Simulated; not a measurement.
C3H5BO at 11 levels of theory: results, times and hardware

C3H5BO (SMILES C#CBCO) has 10 atoms, and is taken here as neutral and with spin multiplicity 1. A run at the CCSD(T)/def2-TZVPP level (225 basis functions) finished in 2.5 min, on 2 threads of an Arm Neoverse V1. Every run below took under five minutes.

Neighbour distances include: C–O 1.41 Å, C–C 1.21 Å, B–C 1.51 to 1.55 Å, O–H 0.96 Å. Single points, computed with an electronic-structure code. Each one ran with 2 threads of an Arm Neoverse V1.

Method     Basis                       Energy (hartree)  Correlation energy (hartree)  HOMO–LUMO gap (eV)  Dipole (D)  Wall time  Notes
LDA        def2-TZVPP (225 functions)  −215.48199        –                             3.02                –           1.7 s
BLYP-D4    def2-TZVPP (225 functions)  −217.34668        –                             3.18                –           3.1 s
B97M-V     def2-TZVPP (225 functions)  −217.39671        –                             3.91                –           13 s
r²SCAN-D4  def2-TZVPP (225 functions)  −217.27731        –                             3.72                1.73        6.5 s      also forces
HSE06-D4   def2-TZVPP (225 functions)  −217.13249        –                             4.90                –           4.1 s
PBE0-D4    def2-TZVPP (225 functions)  −217.14493        –                             5.69                –           3.7 s
ωB97X-V    def2-TZVPP (225 functions)  −217.33625        –                             10.39               –           11 s
PBE-QIDH   def2-TZVPP (225 functions)  −217.10483        –                             –                   –           7.5 s      5 frozen orbitals
MP2        def2-QZVPP (435 functions)  −216.94619        −0.86191                      –                   –           29 s       5 frozen orbitals
RPA@PBE    def2-TZVPP (225 functions)  −217.33126        −1.30648                      –                   –           8.0 s      5 frozen orbitals
CCSD(T)    def2-TZVPP (225 functions)  −216.94764        −0.87319                      –                   –           2.5 min    5 frozen orbitals

On like hardware and at like settings, PBE-QIDH/def2-TZVPP took about 4.4 times as long as LDA/def2-TZVPP, RPA@PBE/def2-TZVPP about 4.7 times and CCSD(T)/def2-TZVPP about 86 times. No ratio to LDA/def2-TZVPP is drawn for r²SCAN-D4/def2-TZVPP or MP2/def2-QZVPP, since the runs differ in settings.

The CCSD(T)/def2-TZVPP run was launched with:
    dft run in.yaml --threads 2 --pin off --events-out ev --progress --plain --max-ram 4352MiB

Each time is the wall time of a single run on a host shared with other jobs, which makes it rough. The times of the program are those of a development build of December 2026. Unless noted, its times include a search for a lower state from other starts. The results hold for the settings shown, and need not be converged.
